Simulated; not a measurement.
# What PBE and RPA@PBE cost for GeSiO

GeSiO has 3 atoms, and is taken here as neutral and with spin multiplicity 5, which need not be its ground state. A run at the RPA@PBE/cc-pVDZ level (59 basis functions) finished in 18 s, on 1 thread of an Arm Neoverse V1. Every run below took under a minute.

Neighbour distances: Ge–Si 2.33 Å, Si–O 1.51 Å. Single points, computed with an electronic-structure code. Settings: cc-pVDZ (59 functions); unrestricted. Each one ran with 1 thread of an Arm Neoverse V1.

| Method | Energy (hartree) | Correlation energy (hartree) | Dipole (D) | Wall time | Notes |
| --- | --- | --- | --- | --- | --- |
| PBE | −2440.96459 | – | – | 14 s |  |
| r²SCAN | −2441.42230 | – | 2.61 | 54 s | also forces |
| HF | −2438.95161 | – | – | 18 s |  |
| B3LYP | −2441.54513 | – | – | 3.9 s |  |
| CAM-B3LYP | −2441.57054 | – | – | 6.5 s |  |
| r²SCAN0 | −2441.37834 | – | – | 12 s |  |
| B2PLYP | −2440.88638 | – | – | 19 s | 20 frozen orbitals |
| RPA@PBE | −2439.42731 | −0.53368 | – | 18 s | 20 frozen orbitals |

No ratio to PBE is drawn for the higher levels, because of different settings or searches for a lower state.

The RPA@PBE run was launched with `dft run in.yaml --threads 1 --pin off --events-out ev --progress --plain --max-ram 2393MiB`.

Times are wall-clock times, each measured once on a shared host, where other jobs can slow it. The times of the program are those of a development build of December 2026. Unless noted, its times include a search for a lower state from other starts. Results belong to these settings; their convergence is not shown here.
